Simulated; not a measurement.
# C5H10OS: results and run times by method

C5H10OS (SMILES OC1(S)CCCC1) has 17 atoms, and is taken here as neutral and with spin multiplicity 1. A run at the CCSD(T)/def2-SVP level (152 basis functions) took 1.7 min, on 2 threads of an Intel Xeon at 2.5 GHz (Skylake/Cascade Lake). Every run below took under five minutes.

Neighbour distances include: C–S 1.84 Å, C–O 1.40 Å, C–C 1.52 to 1.55 Å, S–H 1.35 Å. Single points, run with an electronic-structure code. Hardware for each run: 2 threads of an Intel Xeon at 2.5 GHz (Skylake/Cascade Lake).

| Method | Basis | Energy (hartree) | Correlation energy (hartree) | Wall time | Notes |
| --- | --- | --- | --- | --- | --- |
| MP2 | def2-TZVPP (368 functions) | −668.94240 | −1.27514 | 44 s | 11 frozen orbitals |
| CCSD(T) | def2-SVP (152 functions) | −668.35774 | −1.13186 | 1.7 min | 11 frozen orbitals |

No ratio is drawn from the two times, since the runs differ in settings.

Another geometry was used too. Neighbour distances include: C–S 1.87 Å, C–O 1.39 Å, C–C 1.52 to 1.54 Å, S–H 1.33 Å. Single point, computed with an electronic-structure code. Settings: def2-SVP (152 functions); no search from other starts. r²SCAN-D4 took 6.3 s on 2 threads of an Intel Xeon at 2.5 GHz (Skylake/Cascade Lake). Result: energy −669.45370 hartree, HOMO–LUMO gap 5.49 eV.

The CCSD(T)/def2-SVP run was launched with `dft run input.yaml --threads 2 --pin off --max-ram 5220MiB --events-out events.jsonl --progress --plain --runs-dir runs`.

Times are wall-clock times, each measured once on a host shared with other jobs, which makes it rough. The program was a development build of December 2026, and later builds may differ in speed. Unless noted, its times include a search for a lower state from other starts. Results belong to these settings; their convergence is not shown here.
